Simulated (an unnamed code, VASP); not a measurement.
# Ti2GeN4: PBEsol and r²SCAN

The system is a crystal of composition Ti2GeN4. A relaxation of cell and atoms at the r²SCAN+rVV10 level (7 atoms, 4×4×8 k mesh) took 31 min in VASP, with 1 MPI rank on an AMD EPYC (Zen 5).

Starting cell: 7 atoms, space group P4/mmm, edges of 5.055, 5.055 and 2.765 Å, angles of 90°, 10.09 Å³ per atom. Relaxation of cell and atoms, run with VASP 6.6.1. Settings: plane waves to 660 eV with PAW (Ge_d, N, Ti_sv); a 4×4×8 k mesh; no spin polarisation. r²SCAN+rVV10 took 31 min with 1 MPI rank on an AMD EPYC (Zen 5). Result: relaxed volume 10.27 Å³/atom, no gap.

The time of r²SCAN+rVV10 includes a first relaxation with PBE, which took 4.6 min.

Starting cell: 7 atoms, space group P1, edges of 5.078, 5.019 and 2.768 Å, angles of 89.6°, 90° and 89.9°, 10.08 Å³ per atom. Relaxation of cell and atoms, computed with the unnamed code. Settings: plane waves to 420 eV with PAW; a 4×4×6 k mesh; no spin polarisation; PBEsol. Result: relaxed volume 9.78 Å³/atom, no gap.

Each step of the r²SCAN+rVV10 run was launched with `mpirun -np 1 vasp_std > vasp.out`.

Each time is the wall time of a single run on a host shared with other jobs, which makes it rough. The unnamed code was a development build of December 2026. Results belong to these settings; their convergence is not shown here.
